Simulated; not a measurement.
How long does r²SCAN take for Ru3Al4?

The system is a crystal of composition Ru3Al4. A run at the r²SCAN level (7 atoms, 6×6×10 k mesh) finished in 56 s, on 1 thread of an AMD EPYC 7R43 (Zen 3). Every run below took under five minutes.

Cell: 7 atoms, space group P4/mmm, edges of 5.975, 5.975 and 2.967 Å, angles of 90°, 15.14 Å³ per atom. Single points with forces and stress, run with an electronic-structure code. Settings: a 6×6×10 k mesh; no spin polarisation. Each one ran with 1 thread of an AMD EPYC 7R43 (Zen 3).

Method  Basis        Gap (eV)  Pressure (GPa)  Largest force (eV/Å)  Wall time  Notes
PBE     PAW, 420 eV  none      0.0             0.001                 2.5 min    also bands on a path, DOS, Bader charges, populations and fields on a grid
r²SCAN  PAW, 500 eV  none      −3.5            0.243                 56 s

No ratio is drawn from the two times, since the runs differ in settings.

The r²SCAN run was launched with:
    dft run input.yaml --threads 1 --pin off --max-ram 2560MiB --backend cpu --events-out ev --progress --plain --runs-dir out

Each time is the wall time of a single run on a shared host, where other jobs can slow it. The times of the program are those of a development build of December 2026. Results belong to these settings; their convergence is not shown here.
